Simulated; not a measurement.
How long does CCSD(T) take for CH3BrFInO?

CH3BrFInO (SMILES C[O][In]([F])[Br]) has 8 atoms, and is taken here as neutral and with spin multiplicity 1. A run at the CCSD(T)/def2-TZVPP level (233 basis functions) needed 5.4 min, on 4 threads of an Arm Neoverse V1. Every run below took under ten minutes.

Neighbour distances include: In–Br 2.42 Å, In–F 1.94 Å, In–O 1.96 Å, C–O 1.41 Å. Single points, run with an electronic-structure code. Settings: core potential. Hardware for each run: 4 threads of an Arm Neoverse V1.

Method      Basis                       Energy (hartree)  Correlation energy (hartree)  HOMO–LUMO gap (eV)  Dipole (D)  Wall time  Notes
BLYP-D4     def2-TZVPP (233 functions)  −2979.40521       –                             3.14                –           2.6 s
revPBE-D4   def2-TZVPP (233 functions)  −2979.21980       –                             3.26                –           2.4 s
B97M-V      def2-TZVPP (233 functions)  −2978.92812       –                             3.72                –           12 s
r²SCAN-D4   def2-TZVPP (233 functions)  −2979.40530       –                             3.69                1.30        6.0 s      also forces
HSE06-D4    def2-TZVPP (233 functions)  −2978.92262       –                             4.80                –           4.3 s
PBE0-D4     def2-TZVPP (233 functions)  −2978.92924       –                             5.58                –           3.8 s
r²SCAN0-D4  def2-TZVPP (233 functions)  −2979.33755       –                             5.92                –           6.5 s
PBE-QIDH    def2-TZVPP (233 functions)  −2978.38539       –                             –                   –           7.0 s      16 frozen orbitals
MP2         def2-QZVPP (432 functions)  −2977.56279       −1.77590                      –                   –           22 s       16 frozen orbitals
RPA@PBE     def2-TZVPP (233 functions)  −2977.45642       −1.81625                      –                   –           7.5 s      16 frozen orbitals
CCSD(T)     def2-TZVPP (233 functions)  −2976.98759       −1.26262                      –                   –           5.4 min    16 frozen orbitals

At the same numerical settings on the same kind of machine, PBE-QIDH/def2-TZVPP took about 2.7 times as long as BLYP-D4/def2-TZVPP, RPA@PBE/def2-TZVPP about 2.9 times and CCSD(T)/def2-TZVPP about 130 times. No ratio to BLYP-D4/def2-TZVPP is drawn for r²SCAN-D4/def2-TZVPP or MP2/def2-QZVPP, since the runs differ in settings.

The CCSD(T)/def2-TZVPP run was launched with:
    dft run in.yaml --threads 4 --pin off --events-out ev --progress --plain --max-ram 10444MiB

Each time is the wall time of a single run on a host shared with other jobs, which makes it rough. The times of the program are those of a development build of December 2026. Unless noted, its times include a search for a lower state from other starts. Results belong to these settings; their convergence is not shown here.
